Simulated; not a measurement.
CH3ClFSi: results and run times by method

CH3ClFSi (SMILES C[Si+](F)Cl) has 7 atoms, and is taken here with a charge of +1 and with spin multiplicity 3, which need not be its ground state. A run at the PBE0/def2-TZVPD level (193 basis functions) needed 48 s, on 1 thread of an Arm Neoverse V1. Every run below took under a minute.

Neighbour distances: Si–Cl 1.97 Å, Si–F 1.58 Å, Si–C 1.82 Å, C–H 1.10 to 1.11 Å. Single point, computed with an electronic-structure code. Settings: def2-TZVPD (193 functions); unrestricted. PBE0 took 48 s on 1 thread of an Arm Neoverse V1. Result: energy −888.70212 hartree.

Another geometry was used too. Neighbour distances: Si–Cl 1.92 Å, Si–F 1.58 Å, Si–C 1.86 Å, C–H 1.09 to 1.10 Å. Single point, computed with an electronic-structure code. Settings: def2-SVP (79 functions); unrestricted; no search from other starts. r²SCAN-D4 took 5.1 s on 1 thread of an Arm Neoverse V1. Result: energy −888.54874 hartree.

The PBE0/def2-TZVPD run was launched with:
    dft run input.yaml --threads 1 --pin off --max-ram 2610MiB --events-out events.jsonl --progress --plain --runs-dir runs

Times are wall-clock times, each measured once on a host shared with other jobs, which makes it rough. The times of the program are those of a development build of December 2026. Unless noted, its times include a search for a lower state from other starts. Results belong to these settings; their convergence is not shown here.
